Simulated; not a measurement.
BSn24O48 at 2 levels of theory: results, times and hardware

The system is a supercell of composition BSn24O48. A run at the r²SCAN level (73 atoms, 1×1×1 k mesh) needed 37 s, on 8 threads of an Arm Neoverse V1.

Cell: 73 atoms, edges of 9.655, 9.655 and 9.714 Å, angles of 90°, 12.40 Å³ per atom. Single points with forces, computed with an electronic-structure code. Settings: a 1×1×1 k mesh; spin-polarised; total moment held. Each one ran with 8 threads of an Arm Neoverse V1.

Method  Basis                         Gap (eV)  Largest force (eV/Å)  Net moment (μB)  Wall time  Notes
PBE     PAW (an earlier set), 420 eV  0.06      0.012                 1.00             7.2 s      started from an earlier run
r²SCAN  PAW (an earlier set), 500 eV  0.10      0.098                 1.00             37 s

No cost ratio is given, since the runs differ in settings.

The r²SCAN run was launched with:
    dft run input.yaml --threads 8 --pin off --max-ram 19783MiB --backend cpu --events-out ev --progress --plain --runs-dir out

Each time is the wall time of a single run on a shared host, where other jobs can slow it. The program was a development build of December 2026, and later builds may differ in speed. With spin, its times can include a search for a lower state. Gaps lie between the cell's highest filled and lowest empty level on the k mesh. Results belong to these settings; their convergence is not shown here.
